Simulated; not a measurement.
# How long does CCSD(T) take for C6H9BClNSi?

C6H9BClNSi (SMILES BN([SiH2]Cl)c1ccccc1) has 19 atoms, and is taken here as neutral and with spin multiplicity 1. A run at the CCSD(T)/def2-TZVPP level (458 basis functions) finished in 54 s, on one NVIDIA H100 GPU and 4 threads of an AMD EPYC 7R13 (Zen 3). Every run below took under a minute.

Neighbour distances include: Si–Cl 2.05 Å, Si–N 1.74 Å, C–N 1.43 Å, B–N 1.41 Å. Single points, computed with an electronic-structure code. Each one ran with one NVIDIA H100 GPU and 4 threads of an AMD EPYC 7R13 (Zen 3).

| Method | Basis | Energy (hartree) | Correlation energy (hartree) | HOMO–LUMO gap (eV) | Dipole (D) | Wall time | Notes |
| --- | --- | --- | --- | --- | --- | --- | --- |
| LDA | def2-TZVPP (458 functions) | −1058.05424 | – | 4.52 | – | 6.0 s |  |
| revPBE-D4 | def2-TZVPP (458 functions) | −1063.40951 | – | 4.60 | – | 3.4 s |  |
| B97M-V | def2-TZVPP (458 functions) | −1063.41436 | – | 4.95 | – | 5.0 s |  |
| r²SCAN-D4 | def2-TZVPP (458 functions) | −1063.35207 | – | 4.98 | 1.45 | 7.0 s | also forces |
| HSE06-D4 | def2-TZVPP (458 functions) | −1062.91634 | – | 5.69 | – | 4.3 s |  |
| PBE0-D4 | def2-TZVPP (458 functions) | −1062.94996 | – | 6.45 | – | 4.6 s |  |
| r²SCAN0-D4 | def2-TZVPP (458 functions) | −1063.31500 | – | 6.71 | – | 6.5 s |  |
| B2PLYP | def2-TZVPP (458 functions) | −1063.06196 | – | – | – | 7.5 s | 18 frozen orbitals |
| MP2 | def2-QZVPP (866 functions) | −1061.96440 | −1.66767 | – | – | 12 s | 18 frozen orbitals |
| RPA@PBE | def2-TZVPP (458 functions) | −1062.69587 | −2.53423 | – | – | 8.5 s | 18 frozen orbitals |
| CCSD(T) | def2-TZVPP (458 functions) | −1061.96056 | −1.69911 | – | – | 54 s | 18 frozen orbitals |

No ratio to LDA/def2-TZVPP is drawn for the higher levels, because of different settings or a GPU on a shared host.

The CCSD(T)/def2-TZVPP run was launched with `dft run in.yaml --threads 4 --pin off --events-out ev --progress --plain --max-ram 66560MiB --backend cuda --devices 0, --max-vram 37GiB`.

Each time is the wall time of a single run on a host shared with other jobs, which makes it rough. Other jobs may have used the GPU too. The program was a development build of December 2026, and later builds may differ in speed. Unless noted, its times include a search for a lower state from other starts. The results hold for the settings shown, and need not be converged.
